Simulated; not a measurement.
# What PBE and PBE0 cost for C2H9NSi2

C2H9NSi2 has 14 atoms, and is taken here as neutral and with spin multiplicity 1. A geometry optimisation at the PBE0-D4/STO-3G level (42 basis functions) needed 90 s, on 1 thread of an Arm Neoverse V1.

Neighbour distances at the start include: Si–Si 2.58 Å, Si–C 1.87 to 1.96 Å, C–N 1.43 Å, Si–H 1.46 to 1.53 Å. Geometry optimisations, run with an electronic-structure code.

| Method | Basis | Energy (hartree) | Dipole (D) | Wall time | Hardware | Notes |
| --- | --- | --- | --- | --- | --- | --- |
| PBE-D4 | def2-mTZVP (128 functions) | −714.91271 | 1.67 | 26 s | 2 threads, Intel Xeon Platinum 8259CL (Cascade Lake) |  |
| PBE0-D4 | STO-3G (42 functions) | −706.61689 | 1.42 | 90 s | 1 thread, Arm Neoverse V1 | unrestricted |

No ratio is drawn from the two times, since the runs differ in hardware and settings.

The PBE0-D4/STO-3G run was launched with `dft run input.yaml --threads 1 --pin off --max-ram 2048MiB --backend cpu --events-out ev --progress --plain --runs-dir out`.

Each time is the wall time of a single run on a host shared with other jobs, which makes it rough. The program was a development build of December 2026, and later builds may differ in speed. Unless noted, its times include a search for a lower state from other starts. The results hold for the settings shown, and need not be converged.
